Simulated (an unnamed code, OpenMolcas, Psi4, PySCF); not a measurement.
# How long does full CI take for MgH2?

MgH2 has 3 atoms, and is taken here with a charge of +1 and with spin multiplicity 2. A run at the full CI/cc-pVQZ level (119 basis functions) needed 20 s in the unnamed code, on 1 thread of an AMD EPYC 7R13 (Zen 3).

Neighbour distances: Mg–H 2.00 Å. Single points, run with the unnamed code. Settings: cc-pVQZ (119 functions).

| Method | Energy (hartree) | Correlation energy (hartree) | Wall time | Hardware | Notes |
| --- | --- | --- | --- | --- | --- |
| PBE | −200.83259 | – | 15 s | 1 × NVIDIA H100 + 2 threads, AMD EPYC 7R13 (Zen 3) | unrestricted |
| r²SCAN | −200.93566 | – | 13 s | 1 × NVIDIA H100 + 2 threads, AMD EPYC 7R13 (Zen 3) | unrestricted |
| HF | −200.49249 | – | 0.61 s | 1 thread, AMD EPYC 7R13 (Zen 3) | unrestricted |
| B3LYP | −200.98860 | – | 9.0 s | 1 × NVIDIA H100 + 2 threads, AMD EPYC 7R13 (Zen 3) | unrestricted |
| PBE0 | −200.85443 | – | 11 s | 1 × NVIDIA H100 + 2 threads, AMD EPYC 7R13 (Zen 3) | unrestricted |
| ωB97M-V | −200.93864 | – | 11 s | 1 × NVIDIA H100 + 2 threads, AMD EPYC 7R13 (Zen 3) | unrestricted |
| B2PLYP | −200.84854 | – | 7.0 s | 1 × NVIDIA H100 + 2 threads, AMD EPYC 7R13 (Zen 3) | 5 frozen orbitals; unrestricted |
| RPA@PBE | −200.59236 | −0.10661 | 11 s | 1 × NVIDIA H100 + 2 threads, AMD EPYC 7R13 (Zen 3) | 5 frozen orbitals; unrestricted |
| CCSD(T) | −200.53717 | −0.04468 | 7.0 s | 1 × NVIDIA H100 + 2 threads, AMD EPYC 7R13 (Zen 3) | 5 frozen orbitals; unrestricted |
| CCSDT | −200.53722 | −0.04473 | 15 s | 1 × NVIDIA H100 + 2 threads, AMD EPYC 7R13 (Zen 3) | 5 frozen orbitals; unrestricted |
| full CI | −200.53715 | – | 20 s | 1 thread, AMD EPYC 7R13 (Zen 3) | 5 frozen orbitals; restricted open-shell |

No ratio to PBE is drawn for the higher levels, because of different hardware or settings or searches for a lower state. A busy host probably lengthened several of these runs.

Another geometry was used too. Neighbour distances: Mg–H 1.63 Å. Single points, computed with PySCF 2.14.0. Settings: ccECP-cc-pVDZ (23 functions); unrestricted; core potential.

| Method | Energy (hartree) | Correlation energy (hartree) | Hardware |
| --- | --- | --- | --- |
| PBE | −1.62642 | – | 1 thread, Arm Neoverse V1 |
| r²SCAN | −1.63114 | – | 1 thread, Arm Neoverse V1 |
| B3LYP | −1.64015 | – | 1 thread, Arm Neoverse V1 |
| B2PLYP | −1.61477 | – | 1 thread, Arm Neoverse V2 |
| MP2 | −1.58944 | −0.02238 | 1 thread, Arm Neoverse V1 |
| CISD | −1.60642 | −0.03936 | 1 thread, Arm Neoverse V1 |
| CCSD(T) | −1.60658 | −0.03953 | 1 thread, Arm Neoverse V1 |
| CCSDT | −1.60670 | −0.03964 | 1 thread, Arm Neoverse V1 |

No ratio to PBE is drawn for the higher levels, because of different hardware or a very short run. ⟨S²⟩ of the unrestricted determinant reaches 0.91, against 0.75 for a pure spin state. The T1 diagnostic reaches 0.055, so coupled cluster is less dependable here than usual.

Neighbour distances: Mg–H 1.63 Å. Single points, run with OpenMolcas 26.06. Settings: STO-3G (11 functions). Each run used 1 thread of an Arm Neoverse V2.

| Method | Energy (hartree) | Notes |
| --- | --- | --- |
| PBE | −198.31111 | unrestricted |
| r²SCAN | −198.41796 | unrestricted |
| HF | −197.98689 | unrestricted |
| PBE0 | −198.33823 | unrestricted |
| CCSD(T) | −198.03538 | 1 frozen orbital; restricted open-shell |

Neighbour distances: Mg–H 1.63 Å. Single points, computed with Psi4 1.11. Settings: cc-pVTZ (62 functions); unrestricted. Each one ran with 1 thread of an Intel Xeon 6975P-C (Granite Rapids).

| Method | Energy (hartree) | Correlation energy (hartree) | Notes |
| --- | --- | --- | --- |
| ωB97X | −200.86507 | – | also forces |
| B2PLYP | −200.77025 | – | 1 frozen orbital; density fitting for correlation |
| MP3 | −200.45677 | −0.05747 | 1 frozen orbital |

No ratio to ωB97X is drawn for B2PLYP or MP3, since the runs differ in settings. ⟨S²⟩ of the unrestricted determinant reaches 0.92, against 0.75 for a pure spin state.

The full CI/cc-pVQZ run was launched with `dft run in.yaml --threads 1 --pin off --events-out ev --progress --plain --max-ram 4096MiB --backend cpu`.

Times are wall-clock times, each measured once on a shared host, where other jobs can slow it. Other jobs may have used the GPU too. The times of the unnamed code are those of a development build of December 2026. Unless noted, its times include a search for a lower state from other starts. Results belong to these settings; their convergence is not shown here.
